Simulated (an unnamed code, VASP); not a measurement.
# What r²SCAN cost for Sc2NF3

The system is a crystal of composition Sc2NF3. A run at the r²SCAN level (6 atoms, 8×8×8 k mesh) finished in 53 s in the unnamed code, on 1 thread of an Arm Neoverse V2.

Starting cell: 6 atoms, space group Imm2, edges of 6.409 Å, angles of 145.1°, 142.9° and 51.9°, 15.06 Å³ per atom. Relaxation of cell and atoms, computed with VASP 6.6.1. Settings: plane waves to 600 eV with PAW (F, N, Sc_sv); an 8×8×8 k mesh; no spin polarisation; PBE. Result: relaxed volume 15.11 Å³/atom, gap 3.01 eV.

Another cell: 6 atoms, space group Imm2, edges of 6.436 Å, angles of 145.4°, 143.1° and 51.5°, 15.06 Å³ per atom. Single point with forces and stress, run with the unnamed code. Settings: plane waves to 500 eV with PAW; an 8×8×8 k mesh; no spin polarisation. r²SCAN took 53 s on 1 thread of an Arm Neoverse V2. Result: gap 3.34 eV, pressure −2.6 GPa, largest force 0.164 eV/Å.

The r²SCAN run was launched with `dft run input.yaml --threads 1 --pin off --max-ram 2560MiB --backend cpu --events-out ev --progress --plain --runs-dir out`.

Times are wall-clock times, each measured once on a host shared with other jobs, which makes it rough. The unnamed code was a development build of December 2026, and later builds may differ in speed. Gaps are read on the k mesh, which can miss the band edges. The results hold for the settings shown, and need not be converged.
